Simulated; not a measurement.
The cost of calculations on AlN3H6

AlN3H6 (SMILES N[NH][AlH][NH2]) has 10 atoms, and is taken here as neutral and with spin multiplicity 1. A run at the CCSD(T)/def2-SVP level (90 basis functions) needed 3.9 s, on 2 threads of an Arm Neoverse V1.

Neighbour distances: Al–N 1.77 to 1.79 Å, N–N 1.41 Å, Al–H 1.59 Å, N–H 1.01 to 1.02 Å. Single points, computed with an electronic-structure code. Each one ran with 2 threads of an Arm Neoverse V1.

Method   Basis                       Energy (hartree)  Correlation energy (hartree)  Wall time  Notes
MP2      def2-TZVPP (219 functions)  −409.58776        −0.72420                      3.6 s      8 frozen orbitals
CCSD(T)  def2-SVP (90 functions)     −409.20743        −0.63337                      3.9 s      8 frozen orbitals

No ratio is drawn from the two times, since the runs differ in settings.

Another geometry was used too. Neighbour distances: Al–N 1.78 to 1.79 Å, N–N 1.44 Å, Al–H 1.53 Å, N–H 1.01 to 1.02 Å. Single point, run with an electronic-structure code. Settings: def2-SVP (90 functions); no search from other starts. r²SCAN-D4 took 1.6 s on 2 threads of an Arm Neoverse V1. Result: energy −409.98453 hartree, HOMO–LUMO gap 5.12 eV.

The CCSD(T)/def2-SVP run was launched with:
    dft run input.yaml --threads 2 --pin off --max-ram 5220MiB --events-out events.jsonl --progress --plain --runs-dir runs

Times are wall-clock times, each measured once on a shared host, where other jobs can slow it. The program was a development build of December 2026, and later builds may differ in speed. Unless noted, its times include a search for a lower state from other starts. The results hold for the settings shown, and need not be converged.
